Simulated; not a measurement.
The cost of calculations on CH9BOSi2

CH9BOSi2 (SMILES C[SiH]([SiH3])BO) has 14 atoms, and is taken here as neutral and with spin multiplicity 1. A run at the CCSD(T)/def2-TZVPP level (303 basis functions) took 2.8 min, on 4 threads of an Intel Xeon 6975P-C (Granite Rapids). Every run below took under five minutes.

Neighbour distances include: Si–Si 2.35 Å, Si–C 1.88 Å, B–Si 2.02 Å, B–O 1.35 Å. Single points, computed with an electronic-structure code. Each one ran with 4 threads of an Intel Xeon 6975P-C (Granite Rapids).

Method        Basis                       Energy (hartree)  Correlation energy (hartree)  HOMO–LUMO gap (eV)  Dipole (D)  Wall time  Notes
LDA           def2-TZVPP (303 functions)  −719.11529        –                             4.02                –           1.0 s
BLYP-D4       def2-TZVPP (303 functions)  −722.64710        –                             4.25                –           1.4 s
B97M-V        def2-TZVPP (303 functions)  −722.53620        –                             4.66                –           5.5 s
r²SCAN-D4     def2-TZVPP (303 functions)  −722.55950        –                             4.68                1.94        2.9 s      also forces
CAM-B3LYP-D4  def2-TZVPP (303 functions)  −722.64571        –                             8.65                –           2.6 s
HSE06-D4      def2-TZVPP (303 functions)  −722.26527        –                             5.49                –           2.5 s
PBE0-D4       def2-TZVPP (303 functions)  −722.28756        –                             6.26                –           2.2 s
PBE-QIDH      def2-TZVPP (303 functions)  −722.08748        –                             –                   –           4.4 s      13 frozen orbitals
MP2           def2-QZVPP (581 functions)  −721.49115        −0.82718                      –                   –           18 s       13 frozen orbitals
RPA@PBE       def2-TZVPP (303 functions)  −721.94130        −1.36667                      –                   –           3.9 s      13 frozen orbitals
CCSD(T)       def2-TZVPP (303 functions)  −721.50874        −0.86928                      –                   –           2.8 min    13 frozen orbitals

On like hardware and at like settings, PBE-QIDH/def2-TZVPP took about 4.4 times as long as LDA/def2-TZVPP, RPA@PBE/def2-TZVPP about 3.9 times and CCSD(T)/def2-TZVPP about 170 times. No ratio to LDA/def2-TZVPP is drawn for r²SCAN-D4/def2-TZVPP or MP2/def2-QZVPP, since the runs differ in settings.

The CCSD(T)/def2-TZVPP run was launched with:
    dft run in.yaml --threads 4 --pin off --events-out ev --progress --plain --max-ram 10444MiB

Each time is the wall time of a single run on a shared host, where other jobs can slow it. The program was a development build of December 2026, and later builds may differ in speed. Unless noted, its times include a search for a lower state from other starts. Results belong to these settings; their convergence is not shown here.
